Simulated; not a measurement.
What CAM-B3LYP and ωB97X cost for SiH3SOCl

SiH3SOCl has 7 atoms, and is taken here with a charge of +1 and with spin multiplicity 2. A run at the ωB97X/x2c-TZVPPall level (199 basis functions) finished in 12 s, on 2 threads of an Arm Neoverse V1. Every run below took under a minute.

Neighbour distances include: Si–Cl 2.05 Å, Si–S 2.13 Å, Si–O 1.63 Å, S–H 1.34 Å. Single points, run with an electronic-structure code. Each run used 2 threads of an Arm Neoverse V1.

Method              Basis                         Energy (hartree)  Wall time  Notes
CAM-B3LYP           cc-pVTZ (174 functions)       −1224.75650       18 s       unrestricted
r²SCAN0-D3(BJ)-ATM  def2-SVP (83 functions)       −1224.10412       10 s       unrestricted
ωB97X               x2c-TZVPPall (199 functions)  −1227.89123       12 s       restricted open-shell; no search from other starts

No ratio to CAM-B3LYP/cc-pVTZ is drawn for r²SCAN0-D3(BJ)-ATM/def2-SVP or ωB97X/x2c-TZVPPall, since the runs differ in settings.

The ωB97X/x2c-TZVPPall run was launched with:
    dft run in.yaml --threads 2 --pin off --events-out ev --progress --plain --max-ram 4352MiB

Each time is the wall time of a single run on a shared host, where other jobs can slow it. The program was a development build of December 2026, and later builds may differ in speed. Unless noted, its times include a search for a lower state from other starts. Results belong to these settings; their convergence is not shown here.
